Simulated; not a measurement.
Timings for CH4NaOSi: PBE, CCSD(T) and more

CH4NaOSi has 8 atoms, and is taken here with a charge of +1 and with spin multiplicity 1. A run at the CCSD(T)/def2-TZVPP level (192 basis functions) took 44 s, on 2 threads of an Intel Xeon Platinum 8488C (Sapphire Rapids). Every run below took under a minute.

Neighbour distances include: Si–O 1.65 Å, Si–C 1.86 Å, Na–C 2.96 Å, C–O 1.45 Å. Single points, computed with an electronic-structure code. Settings: def2-TZVPP (192 functions). Each one ran with 2 threads of an Intel Xeon Platinum 8488C (Sapphire Rapids).

Method     Energy (hartree)  Correlation energy (hartree)  HOMO–LUMO gap (eV)  Wall time  Notes
PBE-D4     −566.95553        –                             –                   1.9 s
r²SCAN-D4  −567.23692        –                             –                   3.2 s
B3LYP-D4   −567.39529        –                             –                   2.5 s
PBE0-D4    −567.00168        –                             5.66                2.4 s
ωB97M-V    −567.26908        –                             –                   7.0 s
CCSD(T)    −566.43957        −0.74334                      –                   44 s       8 frozen orbitals

On like hardware and at like settings, r²SCAN-D4 took about 1.7 times as long as PBE-D4, ωB97M-V about 3.8 times and CCSD(T) about 24 times.

The CCSD(T) run was launched with:
    dft run in.yaml --threads 2 --pin off --events-out ev --progress --plain --max-ram 4352MiB

Times are wall-clock times, each measured once on a shared host, where other jobs can slow it. The program was a development build of December 2026, and later builds may differ in speed. Unless noted, its times include a search for a lower state from other starts. The results hold for the settings shown, and need not be converged.
